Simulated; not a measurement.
# Ga2H2 at 3 levels of theory: results, times and hardware

Ga2H2 has 4 atoms, and is taken here as neutral and with spin multiplicity 3, which need not be its ground state. A run at the PBE0-D4/def2-TZVP level (108 basis functions) needed 2.1 s, on 4 threads of an Arm Neoverse V1. Every run below took under ten seconds.

Neighbour distances: Ga–Ga 2.57 Å, Ga–H 1.58 Å. Single points, computed with an electronic-structure code. Settings: def2-TZVP (108 functions); unrestricted; no search from other starts. Each run used 4 threads of an Arm Neoverse V1.
- PBE-D4 (started from an earlier run): 1.1 s; energy −3850.25164 hartree
- r²SCAN-D4 (started from an earlier run): 2.8 s; energy −3850.81219 hartree
- PBE0-D4: 2.1 s; energy −3850.32599 hartree

No ratio to PBE-D4 is drawn for r²SCAN-D4 or PBE0-D4, because of different settings or a start from an earlier run.

The PBE0-D4 run was launched with `dft run in.yaml --threads 4 --pin off --events-out ev --progress --plain --max-ram 3916MiB`.

Times are wall-clock times, each measured once on a shared host, where other jobs can slow it. The times of the program are those of a development build of December 2026. The results hold for the settings shown, and need not be converged.
